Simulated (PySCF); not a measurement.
# Timings for C6H10N2: OPBE and PBE0

C6H10N2 (SMILES [H]N=CC1CCC1N=C) has 18 atoms, and is taken here as neutral and with spin multiplicity 1. A TDDFT calculation at the PBE0/def2-SVPD level (240 basis functions) finished in 81 s in PySCF, on 1 thread of an Intel Xeon Platinum 8259CL (Cascade Lake). Every run below took under five minutes.

Neighbour distances: C–N 1.25 to 1.42 Å, C–C 1.48 to 1.56 Å, N–H 1.02 Å, C–H 1.08 to 1.10 Å. TDDFT calculations with polarisability, run with PySCF 2.14.0 (with in-house routines). Settings: density fitting. Each one ran with 1 thread of an Intel Xeon Platinum 8259CL (Cascade Lake).

| Method | Basis | Lowest singlet excitation (eV) | HOMO–LUMO gap (eV) | Wall time | Notes |
| --- | --- | --- | --- | --- | --- |
| OPBE | MINI (50 functions) | 3.92 | 3.79 | 34 s | 1 singlet and 2 triplets; also fields on a grid |
| PBE0 | def2-SVPD (240 functions) | 4.86 | 6.76 | 81 s | 6 singlets and 2 triplets |

No ratio is drawn from the two times, since the runs differ in settings.

Each time is the wall time of a single run on a shared host, where other jobs can slow it. The results hold for the settings shown, and need not be converged.
